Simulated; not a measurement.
# InN2: results and run times by method

InN2 has 3 atoms, and is taken here with a charge of +1 and with spin multiplicity 3, which need not be its ground state. A run at the RPA@PBE/def2-SVP level (54 basis functions) took 13 s, on 1 thread of an Arm Neoverse V2.

Neighbour distances: In–N 1.94 to 2.08 Å. Single points, computed with an electronic-structure code. Settings: def2-SVP (54 functions); unrestricted; core potential. Each run used 1 thread of an Arm Neoverse V2.

| Method | Energy (hartree) | Correlation energy (hartree) | Wall time | Notes |
| --- | --- | --- | --- | --- |
| PBE | −298.83627 | – | 10 s |  |
| revPBE | −298.98978 | – | 9.5 s |  |
| B97M-V | −298.93123 | – | 52 s |  |
| r²SCAN | −298.97419 | – | 23 s | also forces |
| HF | −297.54370 | – | 4.6 s |  |
| B3LYP | −299.02166 | – | 8.5 s |  |
| PBE0 | −298.83245 | – | 9.5 s | also forces |
| ωB97M-V | −298.86080 | – | 48 s | also forces |
| B2PLYP | −298.56992 | – | 15 s | 11 frozen orbitals |
| MP2 | −297.75784 | −0.21412 | 11 s | 11 frozen orbitals |
| RPA@PBE | −297.94310 | −0.45230 | 13 s | 11 frozen orbitals |

No ratio to PBE is drawn for the higher levels, because of different settings or searches for a lower state. ⟨S²⟩ of the unrestricted determinant reaches 3.25, against 2.00 for a pure spin state.

The RPA@PBE run was launched with `dft run in.yaml --threads 1 --pin off --events-out ev --progress --plain --max-ram 2393MiB`.

Each time is the wall time of a single run on a host shared with other jobs, which makes it rough. The program was a development build of December 2026, and later builds may differ in speed. Unless noted, its times include a search for a lower state from other starts. Results belong to these settings; their convergence is not shown here.
